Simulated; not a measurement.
# What PBE and r²SCAN cost for Si13C13

The system is a slab of composition Si13C13. A relaxation of the atoms at the r²SCAN level (26 atoms, 9×4×1 k mesh) finished in 10 min, on 4 threads of an Arm Neoverse V1.

Starting cell: 26 atoms, edges of 3.097, 4.380 and 32.582 Å, angles of 90°. Relaxation of the atoms, computed with an electronic-structure code. Settings: plane waves to 420 eV with PAW; an 8×6×1 k mesh; no spin polarisation. PBE took 8.9 s on one NVIDIA H100 GPU and 2 threads of an AMD EPYC 7R13 (Zen 3). Result: gap 0.32 eV.

Another structure of this composition, at the start: 26 atoms, edges of 3.080, 7.545 and 25.671 Å, angles of 90°. Relaxation of the atoms, run with an electronic-structure code. Further output: fields on a grid. Settings: plane waves to 500 eV with PAW; a 9×4×1 k mesh; no spin polarisation. r²SCAN took 10 min on 4 threads of an Arm Neoverse V1. Result: no gap.

The r²SCAN run was launched with `dft run input.yaml --threads 4 --pin off --max-ram 10240MiB --backend cpu --events-out ev --progress --plain --runs-dir out`.

Each time is the wall time of a single run on a shared host, where other jobs can slow it. Other jobs may have used the GPU too. The program was a development build of December 2026, and later builds may differ in speed. Gaps lie between the cell's highest filled and lowest empty level on the k mesh. Results belong to these settings; their convergence is not shown here.
